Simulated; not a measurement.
# Timings for C3H12AsGa: PBE, PBE0 and more

C3H12AsGa has 17 atoms, and is taken here with a charge of +1 and with spin multiplicity 2. A run at the PBE0-D4/def2-TZVP level (261 basis functions) took 37 s, on 2 threads of an AMD EPYC 7R13 (Zen 3).

Neighbour distances: Ga–As 2.53 Å, C–As 1.95 Å, Ga–H 1.58 Å, C–H 1.10 Å. Single points, computed with an electronic-structure code. Settings: def2-TZVP (261 functions); unrestricted; no search from other starts. Each run used 2 threads of an AMD EPYC 7R13 (Zen 3).

| Method | Energy (hartree) | Wall time | Notes |
| --- | --- | --- | --- |
| PBE-D4 | −4281.17486 | 12 s | started from an earlier run |
| revPBE-D4 | −4281.65722 | 12 s | started from an earlier run |
| PBE0-D4 | −4281.29846 | 37 s |  |

No ratio to PBE-D4 is drawn for PBE0-D4, since the runs differ in settings.

The starting geometry is the same as above. Geometry optimisation, run with an electronic-structure code. Settings: def2-SVP (166 functions); unrestricted; no search from other starts. r²SCAN-D4 took 2.3 min on 2 threads of an AMD EPYC 7R13 (Zen 3). Result: energy −4281.25928 hartree.

The PBE0-D4/def2-TZVP run was launched with `dft run in.yaml --threads 2 --pin off --events-out ev --progress --plain --max-ram 32768MiB --backend cpu`.

Times are wall-clock times, each measured once on a shared host, where other jobs can slow it. The program was a development build of December 2026, and later builds may differ in speed. Results belong to these settings; their convergence is not shown here.
